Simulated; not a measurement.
What HF and r²SCAN cost for C4H5NO2S

C4H5NO2S (SMILES CS(=O)c1ncco1) has 13 atoms, and is taken here as neutral and with spin multiplicity 1. A run at the r²SCAN-D4/def2-SVP level (141 basis functions) needed 1.6 s, on 4 threads of an Arm Neoverse V2.

Neighbour distances include: S–O 1.46 Å, C–S 1.82 to 1.84 Å, C–O 1.34 to 1.35 Å, C–N 1.30 to 1.36 Å. Single points, computed with an electronic-structure code. Each one ran with 4 threads of an Arm Neoverse V2.

Method     Basis                     Energy (hartree)  Wall time  Notes
r²SCAN-D4  def2-SVP (141 functions)  −758.12544        1.6 s      no search from other starts
HF         STO-3G (49 functions)     −746.92507        0.16 s

No ratio is drawn from the two times, since the runs differ in settings.

The r²SCAN-D4/def2-SVP run was launched with:
    dft run input.yaml --threads 4 --pin off --max-ram 7830MiB --events-out events.jsonl --progress --plain --runs-dir runs

Each time is the wall time of a single run on a host shared with other jobs, which makes it rough. The times of the program are those of a development build of December 2026. Unless noted, its times include a search for a lower state from other starts. Results belong to these settings; their convergence is not shown here.
